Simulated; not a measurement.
# What PBE and CCSD(T) cost for Li6Si2

Li6Si2 has 8 atoms, and is taken here with a charge of +1 and with spin multiplicity 2. A run at the CCSD(T)/def2-TZVP level (158 basis functions) finished in 67 s, on 4 threads of an AMD EPYC 7B13 (Zen 3), building on an earlier run. Every run below took under five minutes.

Neighbour distances: Si–Si 2.12 Å, Li–Si 2.47 to 2.74 Å, Li–Li 2.74 to 3.15 Å. No bond of normal length joins Li4Si2 and Li2, which come within 3.22 Å. Single points, run with an electronic-structure code. Settings: def2-TZVP (158 functions); unrestricted; no search from other starts; started from an earlier run. Each run used 4 threads of an AMD EPYC 7B13 (Zen 3).

| Method | Energy (hartree) | Correlation energy (hartree) | Wall time | Notes |
| --- | --- | --- | --- | --- |
| BLYP-D4 | −623.94087 | – | 2.8 s |  |
| PBE-D4 | −623.53709 | – | 3.0 s | also forces |
| r²SCAN-D4 | −623.87557 | – | 7.0 s |  |
| PBE0-D4 | −623.60731 | – | 4.2 s |  |
| ωB97X-V | −623.80544 | – | 25 s |  |
| CCSD(T) | −622.94306 | −0.52579 | 67 s | 10 frozen orbitals |

No ratio to PBE-D4 is drawn for the higher levels, since the runs differ in settings. ⟨S²⟩ of the unrestricted determinant reaches 1.70, against 0.75 for a pure spin state. The T1 diagnostic reaches 0.072, so coupled cluster is less dependable here than usual.

The CCSD(T) run was launched with `dft run in.yaml --threads 4 --pin off --events-out ev --progress --plain --max-ram 3916MiB`.

Times are wall-clock times, each measured once on a host shared with other jobs, which makes it rough. The times of the program are those of a development build of December 2026. The results hold for the settings shown, and need not be converged.
